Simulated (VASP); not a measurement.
The cost of calculations on PmSe

The system is a crystal of composition PmSe. A run at the r²SCAN+U level (2 atoms, 5×5×5 k mesh) needed 3.5 min in VASP, with 1 MPI rank on an AMD EPYC 9R14 (Zen 4). Every run below took under five minutes.

Cell: 2 atoms, space group F-43m, edges of 4.558 Å, angles of 60°, 33.49 Å³ per atom. Single points, run with VASP 6.6.1. Settings: a 5×5×5 k mesh.

Method    Basis                 Gap (eV)  Pressure (GPa)  Net moment (μB)  Wall time  Hardware                                          Notes
LDA+U     PAW (Pm, Se), 520 eV  none      −0.3            –                30 s       1 MPI rank, Intel Xeon Platinum 8375C (Ice Lake)  U = 4 eV on Pm; no spin polarisation
PBE+U     PAW (Pm, Se), 520 eV  none      3.3             –                16 s       1 MPI rank, Intel Xeon 6975P-C (Granite Rapids)   U = 4 eV on Pm; no spin polarisation
r²SCAN+U  PAW (Pm, Se), 800 eV  none      5.9             5.00             3.5 min    1 MPI rank, AMD EPYC 9R14 (Zen 4)                 U = 1 eV on Pm; spin-polarised; also populations

No ratio to PBE+U is drawn for r²SCAN+U, since the runs differ in hardware and settings. The time of r²SCAN+U includes a first step with PBE, which took 57 s. A busy host probably lengthened the run of PBE+U.

Each step of the r²SCAN+U run was launched with:
    mpirun -np 1 vasp_std > vasp.out

Each time is the wall time of a single run on a host shared with other jobs, which makes it rough. Some runs may not have reached the lowest state. Results belong to these settings; their convergence is not shown here.
